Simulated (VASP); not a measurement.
# Sm2SeO2: results and run times by method

The system is a crystal of composition Sm2SeO2. A run at the r²SCAN level (5 atoms, 6×6×3 k mesh) needed 41 min in VASP, with 1 MPI rank on an Intel Xeon.

Cell: 5 atoms, space group P-3m1, edges of 3.963, 3.963 and 6.750 Å, angles of 90°, 90° and 120°, 18.36 Å³ per atom. Single points with forces and stress, computed with VASP 6.6.1. Settings: a 6×6×3 k mesh. Each run used 1 MPI rank on an Intel Xeon.
- LDA+U (plane waves to 600 eV with PAW (O, Se, Sm); U = 3 eV on Sm; no spin polarisation): 13 min; no gap, pressure −5.7 GPa, largest force 1.583 eV/Å
- PBEsol (plane waves to 600 eV with PAW (O, Se, Sm); no spin polarisation): 4.7 min; no gap, pressure −9.4 GPa, largest force 1.418 eV/Å
- r²SCAN (plane waves to 800 eV with PAW (O, Se, Sm); spin-polarised; also populations): 41 min; gap 0.31 eV, pressure 0.4 GPa, largest force 1.294 eV/Å

No ratio to LDA+U is drawn for r²SCAN, since the runs differ in settings. The forces show that the atoms are well away from equilibrium. The time of r²SCAN includes a first step with PBE, which took 15 min.

Each step of the r²SCAN run was launched with `mpirun -np 1 vasp_std > vasp.out`.

Times are wall-clock times, each measured once on a host shared with other jobs, which makes it rough. Gaps are read on the k mesh, which can miss the band edges. Some runs may not have reached the lowest state. The results hold for the settings shown, and need not be converged.
